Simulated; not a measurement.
# What PBE and HSE06 cost for Rb3YP2O8

The system is a crystal of composition Rb3YP2O8. A run at the HSE06 level (14 atoms, 6×6×2 k mesh) finished in 77 s, on one NVIDIA H100 GPU and 2 threads of an AMD EPYC 7R13 (Zen 3).

Cell: 14 atoms, space group P-3m1, edges of 5.701, 5.701 and 8.087 Å, angles of 90°, 90° and 120°, 16.26 Å³ per atom. Single points with forces, stress and bands on a path, run with an electronic-structure code. Settings: no spin polarisation. Each one ran with one NVIDIA H100 GPU and 2 threads of an AMD EPYC 7R13 (Zen 3).
- PBE (plane waves to 420 eV with PAW; 6×6×4 mesh; also fields on a grid): 5.8 s; gap 4.87 eV, pressure 3.5 GPa, largest force 0.660 eV/Å
- r²SCAN (plane waves to 500 eV with PAW; 6×6×4 mesh; also fields on a grid): 4.8 s; gap 5.55 eV, pressure 0.0 GPa, largest force 0.003 eV/Å
- HSE06 (plane waves to 420 eV with PAW; 6×6×2 mesh): 77 s; gap 6.53 eV, pressure 0.0 GPa, largest force 0.245 eV/Å
- PBE0 (plane waves to 420 eV with PAW; 6×6×2 mesh): 79 s; gap 7.28 eV, pressure −0.1 GPa, largest force 0.251 eV/Å

No ratio to PBE is drawn for r²SCAN, HSE06 or PBE0, since the runs differ in settings.

Starting cell: 14 atoms, space group P-3m1, edges of 5.745, 5.745 and 8.270 Å, angles of 90°, 90° and 120°, 16.88 Å³ per atom. Relaxation of cell and atoms, computed with an electronic-structure code. Settings: plane waves to 500 eV with PAW; a 6×6×4 k mesh; no spin polarisation. r²SCAN took 10 s on one NVIDIA H100 GPU and 2 threads of an AMD EPYC 7R13 (Zen 3). Result: relaxed volume 16.26 Å³/atom, gap 5.55 eV.

Each time is the wall time of a single run on a shared host, where other jobs can slow it. Other jobs may have used the GPU too. The program was a development build of December 2026, and later builds may differ in speed. Gaps are read on the k mesh, which can miss the band edges. Results belong to these settings; their convergence is not shown here.
